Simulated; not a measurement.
# LiSiH3O at 6 levels of theory: results, times and hardware

LiSiH3O has 6 atoms, and is taken here as neutral and with spin multiplicity 1. A run at the CCSD(T)/def2-TZVPP level (134 basis functions) needed 2.6 s, on 2 threads of an AMD EPYC 9B45 (Zen 5).

Neighbour distances include: Si–O 1.82 Å, Li–Si 2.34 Å, Li–O 1.79 Å, Si–H 1.56 to 1.59 Å. Single points, computed with an electronic-structure code. Settings: def2-TZVPP (134 functions). Each one ran with 2 threads of an AMD EPYC 9B45 (Zen 5).

| Method | Energy (hartree) | Correlation energy (hartree) | HOMO–LUMO gap (eV) | Wall time | Notes |
| --- | --- | --- | --- | --- | --- |
| PBE-D4 | −373.86259 | – | – | 0.50 s |  |
| r²SCAN-D4 | −374.04544 | – | – | 0.80 s |  |
| B3LYP-D4 | −374.15582 | – | – | 0.55 s |  |
| PBE0-D4 | −373.89372 | – | 4.44 | 0.55 s |  |
| ωB97M-V | −374.06115 | – | – | 1.9 s |  |
| CCSD(T) | −373.52410 | −0.46203 | – | 2.6 s | 6 frozen orbitals |

With matching settings and hardware, CCSD(T) took about 1.4 times as long as ωB97M-V.

The CCSD(T) run was launched with `dft run in.yaml --threads 2 --pin off --events-out ev --progress --plain --max-ram 4352MiB`.

Times are wall-clock times, each measured once on a shared host, where other jobs can slow it. The program was a development build of December 2026, and later builds may differ in speed. Unless noted, its times include a search for a lower state from other starts. Results belong to these settings; their convergence is not shown here.
